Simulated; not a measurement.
# What PBE and CCSD(T) cost for BHO2F

BHO2F (SMILES [O-]B(O)F) has 5 atoms, and is taken here with a charge of −1 and with spin multiplicity 1. A run at the CCSD(T)/def2-TZVPPD level (174 basis functions) needed 29 s, on 2 threads of an Intel Xeon Platinum 8488C (Sapphire Rapids). Every run below took under a minute.

Neighbour distances: B–F 1.40 Å, B–O 1.28 to 1.43 Å, O–H 0.96 Å. Single points, computed with an electronic-structure code. Settings: def2-TZVPPD (174 functions). Each run used 2 threads of an Intel Xeon Platinum 8488C (Sapphire Rapids).

| Method | Energy (hartree) | Correlation energy (hartree) | HOMO–LUMO gap (eV) | Wall time | Notes |
| --- | --- | --- | --- | --- | --- |
| PBE-D4 | −275.78453 | – | – | 0.95 s |  |
| r²SCAN-D4 | −275.94142 | – | – | 2.0 s |  |
| B3LYP-D4 | −276.08373 | – | – | 1.9 s |  |
| PBE0-D4 | −275.78099 | – | 5.10 | 1.4 s |  |
| ωB97M-V | −276.00124 | – | – | 3.5 s |  |
| CCSD(T) | −275.60803 | −0.87230 | – | 29 s | 4 frozen orbitals |

At the same numerical settings on the same kind of machine, ωB97M-V took about 1.8 times as long as r²SCAN-D4, and CCSD(T) about 15 times.

The CCSD(T) run was launched with `dft run in.yaml --threads 2 --pin off --events-out ev --progress --plain --max-ram 4352MiB`.

Times are wall-clock times, each measured once on a host shared with other jobs, which makes it rough. The times of the program are those of a development build of December 2026. Unless noted, its times include a search for a lower state from other starts. Results belong to these settings; their convergence is not shown here.
